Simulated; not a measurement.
# The cost of calculations on C4H3FN2Se

C4H3FN2Se (SMILES N=Cc1nc[se]c1F) has 11 atoms, and is taken here as neutral and with spin multiplicity 1. A run at the CCSD(T)/def2-SVP level (145 basis functions) needed 46 s, on 4 threads of an Arm Neoverse V1.

Neighbour distances include: C–Se 1.87 to 1.90 Å, C–F 1.32 Å, C–N 1.28 to 1.37 Å, C–C 1.38 to 1.47 Å. Single points, run with an electronic-structure code. Hardware for each run: 4 threads of an Arm Neoverse V1.

| Method | Basis | Energy (hartree) | Correlation energy (hartree) | Wall time | Notes |
| --- | --- | --- | --- | --- | --- |
| MP2 | def2-TZVPP (307 functions) | −2763.01426 | −1.54018 | 12 s | 16 frozen orbitals |
| CCSD(T) | def2-SVP (145 functions) | −2762.08072 | −1.33153 | 46 s | 16 frozen orbitals |

No ratio is drawn from the two times, since the runs differ in settings.

Another geometry was used too. Neighbour distances include: C–Se 1.86 to 1.90 Å, C–F 1.32 Å, C–N 1.26 to 1.36 Å, C–C 1.38 to 1.45 Å. Single point, run with an electronic-structure code. Settings: def2-SVP (145 functions); no search from other starts. r²SCAN-D4 took 2.1 s on 4 threads of an Arm Neoverse V1. Result: energy −2764.32088 hartree.

The CCSD(T)/def2-SVP run was launched with `dft run input.yaml --threads 4 --pin off --max-ram 7830MiB --events-out events.jsonl --progress --plain --runs-dir runs`.

Each time is the wall time of a single run on a shared host, where other jobs can slow it. The times of the program are those of a development build of December 2026. Unless noted, its times include a search for a lower state from other starts. The results hold for the settings shown, and need not be converged.
